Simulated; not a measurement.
How long does HSE06 take for MgSnAs2?

The system is a crystal of composition MgSnAs2. A run at the HSE06 level (8 atoms, 4×4×4 k mesh) took 2.0 min, on one NVIDIA H100 GPU and 2 threads of an AMD EPYC 7R13 (Zen 3).

Cell: 8 atoms, space group R3m, edges of 13.682 Å, angles of 18.4°, 27.75 Å³ per atom. Single points with forces, stress and bands on a path, computed with an electronic-structure code. Settings: no spin polarisation.

Method  Basis        k mesh  Gap (eV)  Pressure (GPa)  Largest force (eV/Å)  Wall time  Hardware
PBE     PAW, 420 eV  8×8×8   none      1.6             0.309                 53 s       2 threads, AMD EPYC 7R13 (Zen 3)
r²SCAN  PAW, 500 eV  8×8×8   none      0.0             0.039                 81 s       2 threads, AMD EPYC 7R13 (Zen 3)
HSE06   PAW, 420 eV  4×4×4   none      −0.1            0.225                 2.0 min    1 × NVIDIA H100 + 2 threads, AMD EPYC 7R13 (Zen 3)

No ratio to PBE is drawn for r²SCAN or HSE06, since the runs differ in hardware or settings.

Starting cell: 4 atoms, space group R3m, edges of 7.455 Å, angles of 33.9°, 28.65 Å³ per atom. Relaxations of cell and atoms, run with an electronic-structure code. Settings: a 6×6×6 k mesh; no spin polarisation. Hardware for each run: 2 threads of an Arm Neoverse V1.

Method  Basis        Relaxed volume (Å³/atom)  Gap (eV)  Wall time
PBEsol  PAW, 420 eV  27.56                     none      31 s
r²SCAN  PAW, 500 eV  27.75                     none      94 s

No ratio is drawn from the two times, since the runs differ in settings.

Starting cell: 4 atoms, space group R3m, edges of 7.395 Å, angles of 33.7°, 27.75 Å³ per atom. Relaxation of cell and atoms, computed with an electronic-structure code. Settings: plane waves to 420 eV with PAW; a 4×4×4 k mesh; no spin polarisation. HSE06 took 6.5 min on 2 threads of an Arm Neoverse V1. Result: relaxed volume 27.86 Å³/atom, no gap.

The HSE06 (relaxation) run was launched with:
    dft run input.yaml --threads 2 --pin off --max-ram 2211MiB --backend cpu --events-out ev --progress --plain --runs-dir out

Times are wall-clock times, each measured once on a shared host, where other jobs can slow it. Other jobs may have used the GPU too. The program was a development build of December 2026, and later builds may differ in speed. The results hold for the settings shown, and need not be converged.
